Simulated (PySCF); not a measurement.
# What PBE0 and B3LYP cost for C8H16FP

C8H16FP (SMILES CC1CCP(C)C(C)C1F) has 26 atoms, and is taken here as neutral and with spin multiplicity 1. An NMR calculation at the B3LYP/pcSseg-1 level (257 basis functions) took 76 s in PySCF, on 1 thread of an Intel Xeon Platinum 8488C (Sapphire Rapids). Every run below took under five minutes.

Neighbour distances: C–P 1.85 to 1.88 Å, C–F 1.39 Å, C–C 1.52 to 1.53 Å, C–H 1.10 to 1.11 Å. NMR calculations, computed with PySCF 2.14.0 (with in-house routines). Settings: pcSseg-1 (257 functions); density fitting. Each one ran with 1 thread of an Intel Xeon Platinum 8488C (Sapphire Rapids).

| Method | Mean C shielding (ppm) | Mean H shielding (ppm) | HOMO–LUMO gap (eV) | Wall time | Notes |
| --- | --- | --- | --- | --- | --- |
| B3LYP | 143.9 | 29.96 | 6.94 | 76 s |  |
| PBE0 | 151.1 | 29.76 | 7.68 | 80 s | continuum solvent, tetrahydrofuran |

No cost ratio is given, since the runs differ in settings.

Times are wall-clock times, each measured once on a shared host, where other jobs can slow it. Results belong to these settings; their convergence is not shown here.
